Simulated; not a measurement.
# How long does CCSD(T) take for CH4AlNSi?

CH4AlNSi has 8 atoms, and is taken here as neutral and with spin multiplicity 1. A run at the CCSD(T)/def2-TZVPP level (202 basis functions) finished in 53 s, on 2 threads of an Arm Neoverse V1. Every run below took under a minute.

Neighbour distances include: Al–Si 2.58 Å, Al–C 2.00 Å, C–N 1.20 Å, Si–H 1.49 to 1.50 Å. Single points, run with an electronic-structure code. Settings: def2-TZVPP (202 functions). Each one ran with 2 threads of an Arm Neoverse V1.
- PBE-D4: 2.5 s; energy −626.76202 hartree
- r²SCAN-D4: 5.5 s; energy −627.04497 hartree
- B3LYP-D4: 3.1 s; energy −627.21268 hartree
- PBE0-D4: 3.3 s; energy −626.80657 hartree, HOMO–LUMO gap 3.41 eV
- ωB97M-V: 11 s; energy −627.07376 hartree
- CCSD(T) (12 frozen orbitals): 53 s; energy −626.07169 hartree, correlation energy −0.61830 hartree

At the same numerical settings on the same kind of machine, r²SCAN-D4 took about 2.2 times as long as PBE-D4, ωB97M-V about 4.2 times and CCSD(T) about 21 times.

The CCSD(T) run was launched with `dft run in.yaml --threads 2 --pin off --events-out ev --progress --plain --max-ram 4352MiB`.

Times are wall-clock times, each measured once on a host shared with other jobs, which makes it rough. The program was a development build of December 2026, and later builds may differ in speed. Unless noted, its times include a search for a lower state from other starts. The results hold for the settings shown, and need not be converged.
